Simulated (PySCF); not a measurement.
# Timings for C5H10F2OSi: ωB97X-D and PBE0

C5H10F2OSi (SMILES FC(F)[SiH]1CCOCC1) has 19 atoms, and is taken here as neutral and with spin multiplicity 1. An NMR calculation at the PBE0/pcSseg-1 level (210 basis functions) needed 75 s in PySCF, on 1 thread of an Arm Neoverse N1. Every run below took under five minutes.

Neighbour distances include: Si–C 1.88 to 1.92 Å, C–F 1.36 to 1.37 Å, C–O 1.40 to 1.41 Å, C–C 1.53 Å. NMR calculations, computed with PySCF 2.14.0 (with in-house routines). Settings: pcSseg-1 (210 functions); density fitting. Hardware for each run: 1 thread of an Arm Neoverse N1.

| Method | Mean C shielding (ppm) | Mean H shielding (ppm) | HOMO–LUMO gap (eV) | Wall time | Notes |
| --- | --- | --- | --- | --- | --- |
| PBE0 | 128.5 | 28.35 | 8.42 | 75 s | also field gradients |
| ωB97X-D | 129.1 | 28.53 | 12.12 | 89 s |  |

No ratio is drawn from the two times, since the runs differ in settings.

Each time is the wall time of a single run on a shared host, where other jobs can slow it. Results belong to these settings; their convergence is not shown here.
